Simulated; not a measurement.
# Be6S6: results and run times by method

Be6S6 has 12 atoms, and is taken here with a charge of +1 and with spin multiplicity 2. A run at the PBE0-D4/def2-TZVP level (336 basis functions) took 35 s, on 4 threads of an Arm Neoverse V1. Every run below took under a minute.

Neighbour distances: Be–S 1.95 to 2.23 Å, Be–Be 2.37 Å. Single points, computed with an electronic-structure code. Settings: def2-TZVP (336 functions); unrestricted; no search from other starts. Hardware for each run: 4 threads of an Arm Neoverse V1.
- PBE-D4 (started from an earlier run): 20 s; energy −2476.88273 hartree
- PBE0-D4: 35 s; energy −2477.10798 hartree

No cost ratio is given, since the runs differ in settings.

The PBE0-D4 run was launched with `dft run in.yaml --threads 4 --pin off --events-out ev --progress --plain --max-ram 4787MiB`.

Each time is the wall time of a single run on a host shared with other jobs, which makes it rough. The times of the program are those of a development build of December 2026. Results belong to these settings; their convergence is not shown here.
